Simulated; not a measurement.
# H3O2 at 7 levels of theory: results, times and hardware

H3O2 has 5 atoms, and is taken here as neutral and with spin multiplicity 2. A run at the CCSD(T)/def2-QZVPPD level (229 basis functions) took 22 min, on 4 threads of an Arm Neoverse V2.

Neighbour distances: O–H 0.96 Å. No bond of normal length joins HO, HO and H, which come within 1.22 Å. Single points, run with an electronic-structure code. Settings: unrestricted. Each run used 4 threads of an Arm Neoverse V2.

| Method | Basis | Energy (hartree) | Correlation energy (hartree) | Wall time | Notes |
| --- | --- | --- | --- | --- | --- |
| PBE-D4 | def2-TZVPPD | −152.07263 | – | 1.4 s |  |
| r²SCAN-D4 | def2-TZVPPD | −152.15142 | – | 2.5 s |  |
| B3LYP-D4 | def2-TZVPPD | −152.23072 | – | 1.8 s |  |
| PBE0-D4 | def2-TZVPPD | −152.05904 | – | 1.6 s |  |
| ωB97M-V | def2-TZVPPD | −152.16055 | – | 5.3 s |  |
| B2PLYP | def2-TZVPPD | −152.11923 | – | 1.8 s | 2 frozen orbitals |
| CCSD(T) | def2-TZVPPD | −151.96070 | −0.52866 | 12 s | 2 frozen orbitals |
| CCSD(T) | def2-QZVPPD (229 functions) | −152.00094 | −0.56283 | 22 min | 2 frozen orbitals |

No ratio to PBE-D4/def2-TZVPPD is drawn for the higher levels, because of different settings or searches for a lower state.

The CCSD(T)/def2-QZVPPD run was launched with `dft run input.yaml --threads 4 --pin off --max-ram 10240MiB --backend cpu --events-out ev --progress --plain --runs-dir out`.

Each time is the wall time of a single run on a host shared with other jobs, which makes it rough. The program was a development build of December 2026, and later builds may differ in speed. Unless noted, its times include a search for a lower state from other starts. Results belong to these settings; their convergence is not shown here.
